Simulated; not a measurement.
# How long does r²SCAN take for Ag4CdO3?

The system is a crystal of composition Ag4CdO3. A run at the r²SCAN level (8 atoms, 12×12×4 k mesh) needed 89 s, on 1 thread of an Arm Neoverse V2.

Starting cell: 8 atoms, space group P-6m2, edges of 3.245, 3.245 and 12.884 Å, angles of 90°, 90° and 120°, 14.69 Å³ per atom. Relaxation of cell and atoms, computed with an electronic-structure code. Settings: plane waves to 420 eV with PAW; a 12×12×4 k mesh; no spin polarisation. PBE took 5.5 min on 1 thread of an Arm Neoverse V2. Result: relaxed volume 14.64 Å³/atom, no gap.

Another cell: 8 atoms, space group P-6m2, edges of 3.204, 3.204 and 13.176 Å, angles of 90°, 90° and 120°, 14.64 Å³ per atom. Single point with forces and stress, computed with an electronic-structure code. Settings: plane waves to 500 eV with PAW; a 12×12×4 k mesh; no spin polarisation. r²SCAN took 89 s on 1 thread of an Arm Neoverse V2. Result: no gap, pressure −4.3 GPa, largest force 0.137 eV/Å.

The r²SCAN run was launched with `dft run input.yaml --threads 1 --pin off --max-ram 2560MiB --backend cpu --events-out ev --progress --plain --runs-dir out`.

Times are wall-clock times, each measured once on a host shared with other jobs, which makes it rough. The times of the program are those of a development build of December 2026. Results belong to these settings; their convergence is not shown here.
